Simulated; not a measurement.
C6H18Ga2: results and run times by method

C6H18Ga2 has 26 atoms, and is taken here as neutral and with spin multiplicity 1. A run at the CCSD(T)/def2-TZVPP level finished in 74 s, on one NVIDIA H100 GPU and 4 threads of an AMD EPYC 7R13 (Zen 3).

Neighbour distances: Ga–Ga 2.58 Å, Ga–C 1.97 to 2.20 Å, C–H 1.10 Å. Single points, computed with an electronic-structure code. Settings: def2-TZVPP. Hardware for each run: one NVIDIA H100 GPU and 4 threads of an AMD EPYC 7R13 (Zen 3).

Method     Energy (hartree)  Dipole (D)  Wall time  Notes
LDA        −4080.92527       0.11        4.0 s      also forces
PBE-D4     −4088.37269       0.10        5.0 s      also forces
B97M-V     −4088.56132       0.09        7.5 s      also forces
r²SCAN-D4  −4089.12970       0.10        5.2 s      also forces
B3LYP-D4   −4089.44667       0.08        3.5 s      also forces
PBE0-D4    −4088.50335       0.09        5.2 s      also forces
ωB97M-V    −4088.92296       0.07        7.0 s      also forces
PBE-QIDH   −4087.78819       –           7.4 s
MP2        −4085.85999       –           4.0 s
CCSD(T)    −4085.99919       –           74 s

No ratio to PBE-D4 is drawn for the higher levels, because of different settings or a GPU on a shared host.

Times are wall-clock times, each measured once on a host shared with other jobs, which makes it rough. Other jobs may have used the GPU too. The times of the program are those of a development build of December 2026. Unless noted, its times include a search for a lower state from other starts. Results belong to these settings; their convergence is not shown here.
